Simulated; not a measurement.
# What PBE and PBE0 cost for Ga9N9H24

Ga9N9H24 has 42 atoms, and is taken here with a charge of +1 and with spin multiplicity 2. A run at the PBE0-D4/def2-SVP level (534 basis functions) finished in 25 s, on one NVIDIA H100 GPU and 2 threads of an AMD EPYC 7R13 (Zen 3).

Neighbour distances: Ga–N 1.97 to 2.05 Å, Ga–H 1.58 Å, N–H 1.03 Å. Single points, computed with an electronic-structure code. Settings: def2-SVP (534 functions); unrestricted; no search from other starts; density fitting. Each run used one NVIDIA H100 GPU and 2 threads of an AMD EPYC 7R13 (Zen 3).

| Method | Energy (hartree) | Wall time | Notes |
| --- | --- | --- | --- |
| PBE-D4 | −17825.42638 | 19 s | started from an earlier run |
| PBE0-D4 | −17825.82064 | 25 s |  |

No ratio is drawn from the two times, since the runs differ in settings. A busy host probably lengthened the run of PBE-D4.

The PBE0-D4 run was launched with `dft run in.yaml --threads 2 --pin off --events-out ev --progress --plain --max-ram 32768MiB --backend cuda --devices 0, --max-vram 18GiB`.

Each time is the wall time of a single run on a host shared with other jobs, which makes it rough. Other jobs may have used the GPU too. The program was a development build of December 2026, and later builds may differ in speed. Results belong to these settings; their convergence is not shown here.
